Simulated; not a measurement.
# Ba3SrW2Zn2O12: results and run times by method

The system is a crystal of composition Ba3SrW2Zn2O12. A run at the r²SCAN level (20 atoms, 5×5×5 k mesh) needed 3.2 min, on 1 thread of an AMD EPYC 7R43 (Zen 3). Every run below took under five minutes.

Cell: 20 atoms, space group R3m, edges of 10.061 Å, angles of 33.6°, 13.87 Å³ per atom. Single points with forces, stress, populations and field gradients, run with an electronic-structure code. Settings: a 5×5×5 k mesh; no spin polarisation. Each run used 1 thread of an AMD EPYC 7R43 (Zen 3).
- PBE (plane waves to 420 eV with PAW): 89 s; gap 2.93 eV, pressure −4.1 GPa, largest force 0.612 eV/Å
- PBEsol (plane waves to 420 eV with PAW): 2.0 min; gap 2.87 eV, pressure −9.8 GPa, largest force 0.729 eV/Å
- r²SCAN (plane waves to 500 eV with PAW; also fields on a grid): 3.2 min; gap 3.25 eV, pressure −8.4 GPa, largest force 0.839 eV/Å

No ratio to PBE is drawn for r²SCAN, since the runs differ in settings. The forces show that the atoms are well away from equilibrium.

The r²SCAN run was launched with `dft run input.yaml --threads 1 --pin off --max-ram 2560MiB --backend cpu --events-out ev --progress --plain --runs-dir out`.

Each time is the wall time of a single run on a host shared with other jobs, which makes it rough. The program was a development build of December 2026, and later builds may differ in speed. Gaps are read on the k mesh, which can miss the band edges. The results hold for the settings shown, and need not be converged.
